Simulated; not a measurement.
# Timings for LaAs2: PBE, r²SCAN and more

The system is a crystal of composition LaAs2. A relaxation of cell and atoms at the r²SCAN level (12 atoms, 10×6×4 k mesh) finished in 4.0 min, on 4 threads of an Arm Neoverse V2.

Starting cell: 12 atoms, space group P2_1/c, edges of 4.260, 6.982 and 10.727 Å, angles of 90°, 106.7° and 90°, 25.47 Å³ per atom. Relaxations of cell and atoms, computed with an electronic-structure code. Settings: no spin polarisation.

| Method | Basis | k mesh | Relaxed volume (Å³/atom) | Gap (eV) | Wall time | Hardware |
| --- | --- | --- | --- | --- | --- | --- |
| PBE | PAW, 420 eV | 10×6×4 | 25.45 | 0.15 | 14 min | 1 thread, Arm Neoverse V1 |
| PBEsol | PAW, 420 eV | 6×4×2 | 24.19 | 0.03 | 85 s | 4 threads, Arm Neoverse V2 |
| r²SCAN | PAW, 500 eV | 10×6×4 | 25.49 | 0.33 | 4.0 min | 4 threads, Arm Neoverse V2 |

No ratio to PBE is drawn for r²SCAN, since the runs differ in hardware and settings.

The r²SCAN run was launched with `dft run input.yaml --threads 4 --pin off --max-ram 8192MiB --backend cpu --events-out ev --progress --plain --runs-dir out`.

Times are wall-clock times, each measured once on a shared host, where other jobs can slow it. The program was a development build of December 2026, and later builds may differ in speed. Gaps are read on the k mesh, which can miss the band edges. Results belong to these settings; their convergence is not shown here.
